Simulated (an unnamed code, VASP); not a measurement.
Ga5Al3As8 at 2 levels of theory: results, times and hardware

The system is a periodic cell of composition Ga5Al3As8. A run at the HSE06 level (64 atoms, 1×1×1 k mesh) took 40 s in the unnamed code, on one NVIDIA GB300 GPU and 8 threads of an Arm Neoverse V2.

Cell: 64 atoms, space group P1, edges of 11.331 Å, angles of 90°, 22.73 Å³ per atom. Single point with forces, populations and analysis of states, computed with the unnamed code. Settings: plane waves to 420 eV with PAW; a 1×1×1 k mesh; no spin polarisation. HSE06 took 40 s on one NVIDIA GB300 GPU and 8 threads of an Arm Neoverse V2. Result: gap 1.87 eV, largest force 0.076 eV/Å.

The cell is the same as above. Single point with forces and stress, run with VASP 6.6.1. Settings: plane waves to 520 eV with PAW (Al, As, Ga_d); a 1×1×1 shifted k mesh; no spin polarisation; symmetry off; PBEsol with 4 MPI ranks on an AMD EPYC 7R13 (Zen 3). Result: gap 1.58 eV, pressure 0.2 GPa, largest force 0.050 eV/Å.

Times are wall-clock times, each measured once on a host shared with other jobs, which makes it rough. Other jobs may have used the GPU too. The times of the unnamed code are those of a development build of December 2026. Gaps are read on the k mesh, which can miss the band edges. Results belong to these settings; their convergence is not shown here.
